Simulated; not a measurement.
# The cost of calculations on GaN2H4F

GaN2H4F (SMILES [NH2][Ga]([NH2])[F]) has 8 atoms, and is taken here as neutral and with spin multiplicity 3, which need not be its ground state. A run at the PBE0/def2-TZVPD level (204 basis functions) took 18 s, on 2 threads of an Arm Neoverse V1. Every run below took under a minute.

Neighbour distances: Ga–F 1.76 Å, Ga–N 1.80 Å, N–H 1.01 Å. Single point, computed with an electronic-structure code. Settings: def2-TZVPD (204 functions); unrestricted. PBE0 took 18 s on 2 threads of an Arm Neoverse V1. Result: energy −2136.13838 hartree.

Another geometry was used too. Neighbour distances: Ga–F 1.75 Å, Ga–N 1.83 Å, N–H 1.01 to 1.02 Å. Single point, run with an electronic-structure code. Settings: def2-SVP (94 functions); unrestricted; no search from other starts. r²SCAN-D4 took 3.3 s on 2 threads of an Arm Neoverse V1. Result: energy −2135.99610 hartree.

The PBE0/def2-TZVPD run was launched with `dft run input.yaml --threads 2 --pin off --max-ram 4350MiB --events-out events.jsonl --progress --plain --runs-dir runs`.

Each time is the wall time of a single run on a host shared with other jobs, which makes it rough. The times of the program are those of a development build of December 2026. Unless noted, its times include a search for a lower state from other starts. The results hold for the settings shown, and need not be converged.
